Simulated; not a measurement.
How long does HSE06 take for AlSi31C32?

The system is a supercell of composition AlSi31C32 with a charge of +1 per cell. A run at the HSE06 level (64 atoms, 1×1×1 shifted k mesh) finished in 5.3 min, on 7 threads of an Arm Neoverse V2. Every run below took under ten minutes.

Cell: 64 atoms, edges of 8.714 Å, angles of 90°, 10.34 Å³ per atom. Single points with forces, populations and analysis of states, run with an electronic-structure code. Settings: a 1×1×1 shifted k mesh; no spin polarisation; symmetry off. Each one ran with 7 threads of an Arm Neoverse V2.

Method  Basis        Gap (eV)  Largest force (eV/Å)  Wall time
r²SCAN  PAW, 500 eV  0.03      0.099                 21 s
HSE06   PAW, 420 eV  –         0.407                 5.3 min

No ratio is drawn from the two times, since the runs differ in settings. At one k point in this cell, the results of HSE06 may be off.

The HSE06 run was launched with:
    dft run in.yaml --threads 7 --pin off --max-ram 13300MiB --runs-dir r --events-out ev --progress --plain

Times are wall-clock times, each measured once on a shared host, where other jobs can slow it. The program was a development build of December 2026, and later builds may differ in speed. Gaps lie between the cell's highest filled and lowest empty level on the k mesh. The 1×1×1 mesh is coarse, and a denser one would cost more. Results belong to these settings; their convergence is not shown here.
